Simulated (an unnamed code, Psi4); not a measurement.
# What PBE and CCSD cost for C3N

C3N (SMILES [C]#CC#N) has 4 atoms, and is taken here as neutral and with spin multiplicity 2. A run at the CCSD/def2-SVPD level (80 basis functions) needed 37 s in Psi4, on 1 thread of an Intel Xeon Platinum 8375C (Ice Lake).

Neighbour distances at the start: C–N 1.15 Å, C–C 1.20 to 1.37 Å. Geometry optimisations, computed with the unnamed code. Settings: def2-TZVPP (124 functions); unrestricted.

| Method | Energy (hartree) | Correlation energy (hartree) | Dipole (D) | Notes |
| --- | --- | --- | --- | --- |
| PBE-D4 | −168.71594 | – | 1.32 |  |
| r²SCAN-D4 | −168.81888 | – | 2.99 |  |
| B3LYP-D4 | −168.91795 | – | 2.93 |  |
| B2PLYP | −168.78113 | – | – | 4 frozen orbitals |
| MP2 | −168.48059 | −0.54228 | – | 4 frozen orbitals |

No ratio to PBE-D4 is drawn for the higher levels, because of different hardware or settings or possibly different numbers of steps. ⟨S²⟩ of the unrestricted determinant reaches 1.20, against 0.75 for a pure spin state.

Neighbour distances: C–N 1.15 Å, C–C 1.20 to 1.37 Å. Single points, computed with Psi4 1.11. Settings: unrestricted.

| Method | Basis | Energy (hartree) | Correlation energy (hartree) | Dipole (D) | Wall time | Hardware | Notes |
| --- | --- | --- | --- | --- | --- | --- | --- |
| PBE | def2-TZVP (124 functions) | −168.70828 | – | 2.80 | 62 s | 1 thread, Intel Xeon Platinum 8259CL (Cascade Lake) |  |
| HF | def2-SVPD (80 functions) | −167.75708 | – | 3.07 | 2.5 s | 1 thread, Intel Xeon Platinum 8375C (Ice Lake) |  |
| PBE0 | def2-SVP (56 functions) | −168.51614 | – | 2.83 | 14 s | 1 thread, Intel Xeon at 2.6 GHz (Ice Lake) | also forces |
| MP2 | def2-SVPD (80 functions) | −168.20147 | −0.44439 | – | 3.9 s | 1 thread, Intel Xeon Platinum 8375C (Ice Lake) | 4 frozen orbitals |
| CCSD | def2-SVPD (80 functions) | −168.25725 | −0.50017 | – | 37 s | 1 thread, Intel Xeon Platinum 8375C (Ice Lake) | 4 frozen orbitals |

With matching settings and hardware, CCSD/def2-SVPD took about 9.4 times as long as MP2/def2-SVPD. ⟨S²⟩ of the unrestricted determinant reaches 1.55, against 0.75 for a pure spin state. MP2/def2-SVPD gives 89 % of the correlation energy of CCSD/def2-SVPD. The T1 diagnostic reaches 0.096, so coupled cluster is less dependable here than usual.

The CCSD/def2-SVPD run was launched with `psi4 -i input.inp -o input.out -n 1`.

Times are wall-clock times, each measured once on a shared host, where other jobs can slow it. The results hold for the settings shown, and need not be converged.
